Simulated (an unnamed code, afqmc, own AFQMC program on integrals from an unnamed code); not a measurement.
# Timings for BPN: PBE, B2PLYP and more

BPN has 3 atoms, and is taken here with a charge of +1 and with spin multiplicity 3, which need not be its ground state. A run at the B2PLYP/def2-QZVPP level (184 basis functions) finished in 59 s in the unnamed code, on 1 thread of an Arm Neoverse V1.

Neighbour distances: B–P 1.84 Å, B–N 1.33 Å. Single points, computed with the unnamed code.

| Method | Basis | Energy (hartree) | Correlation energy (hartree) | Wall time | Hardware | Notes |
| --- | --- | --- | --- | --- | --- | --- |
| BLYP | def2-QZVPP (184 functions) | −420.48710 | – | 37 s | 1 thread, Arm Neoverse V1 | unrestricted |
| PBE | def2-QZVPP (184 functions) | −420.22722 | – | 33 s | 1 thread, Arm Neoverse V1 | unrestricted |
| B97M-V | def2-QZVPP (184 functions) | −420.39780 | – | 1.9 min | 1 thread, Arm Neoverse V1 | unrestricted |
| r²SCAN | def2-QZVPP (184 functions) | −420.41144 | – | 93 s | 1 thread, Arm Neoverse V1 | unrestricted |
| HF | def2-QZVPP (184 functions) | −419.49964 | – | 50 s | 1 thread, Arm Neoverse V1 | unrestricted |
| B3LYP | def2-QZVPP (184 functions) | −420.50654 | – | 42 s | 1 thread, Arm Neoverse V1 | unrestricted |
| PBE0 | def2-QZVPP (184 functions) | −420.25109 | – | 44 s | 1 thread, Arm Neoverse V1 | unrestricted |
| ωB97M-V | def2-QZVPP (184 functions) | −420.43455 | – | 1.8 min | 1 thread, Arm Neoverse V1 | unrestricted |
| B2PLYP | def2-QZVPP (184 functions) | −420.29653 | – | 59 s | 1 thread, Arm Neoverse V1 | 7 frozen orbitals; unrestricted |
| CCSD(T) | cc-pVDZ (46 functions) | −419.74561 | −0.33592 | 94 s | 1 thread, Intel Xeon at 2.5 GHz | 7 frozen orbitals; restricted open-shell |

No ratio to PBE/def2-QZVPP is drawn for the higher levels, because of different hardware or settings or searches for a lower state. ⟨S²⟩ of the unrestricted determinant reaches 2.91, against 2.00 for a pure spin state. A busy host probably lengthened the run of CCSD(T)/cc-pVDZ.

The geometry is the same as above. Single point, computed with afqmc (an in-house AFQMC program). Settings: cc-pVDZ (46 functions); unrestricted; 12 correlated electrons; integrals made beforehand; AFQMC/HF (phaseless, with the HF trial state; statistical error 1.98 millihartree). Result: energy −419.74408 hartree.

The B2PLYP/def2-QZVPP run was launched with `dft run in.yaml --threads 1 --pin off --events-out ev --progress --plain --max-ram 2393MiB`.

Each time is the wall time of a single run on a host shared with other jobs, which makes it rough. The times of the unnamed code are those of a development build of December 2026. Unless noted, its times include a search for a lower state from other starts. Results belong to these settings; their convergence is not shown here.
